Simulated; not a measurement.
# The cost of calculations on Si2H5O2Br

Si2H5O2Br (SMILES O[Si](O)([SiH3])Br) has 10 atoms, and is taken here as neutral and with spin multiplicity 3, which need not be its ground state. A run at the PBE0-DH/def2-SVPD level (175 basis functions) took 21 s, on 4 threads of an Intel Xeon 6975P-C (Granite Rapids).

Neighbour distances include: Si–Br 2.25 Å, Si–Si 2.33 Å, Si–O 1.63 to 1.64 Å, Si–H 1.48 to 1.49 Å. Single point with forces, computed with an electronic-structure code. Settings: 6-31G* (106 functions); unrestricted. B2GP-PLYP (21 frozen orbitals) took 13 s on 4 threads of an Intel Xeon 6975P-C (Granite Rapids). Result: energy −3305.08184 hartree.

Another geometry was used too. Neighbour distances include: Si–Br 2.29 Å, Si–Si 2.33 Å, Si–O 1.62 to 1.66 Å, Si–H 1.48 to 1.49 Å. The geometry need not be a minimum. Single point with forces, run with an electronic-structure code. Settings: def2-SVPD (175 functions); unrestricted; density fitting. PBE0-DH (21 frozen orbitals) took 21 s on 4 threads of an Intel Xeon 6975P-C (Granite Rapids). Result: energy −3305.06375 hartree.

The PBE0-DH/def2-SVPD run was launched with `dft run in.yaml --threads 4 --pin off --events-out ev --progress --plain --max-ram 10444MiB`.

Each time is the wall time of a single run on a host shared with other jobs, which makes it rough. The times of the program are those of a development build of December 2026. Unless noted, its times include a search for a lower state from other starts. Results belong to these settings; their convergence is not shown here.
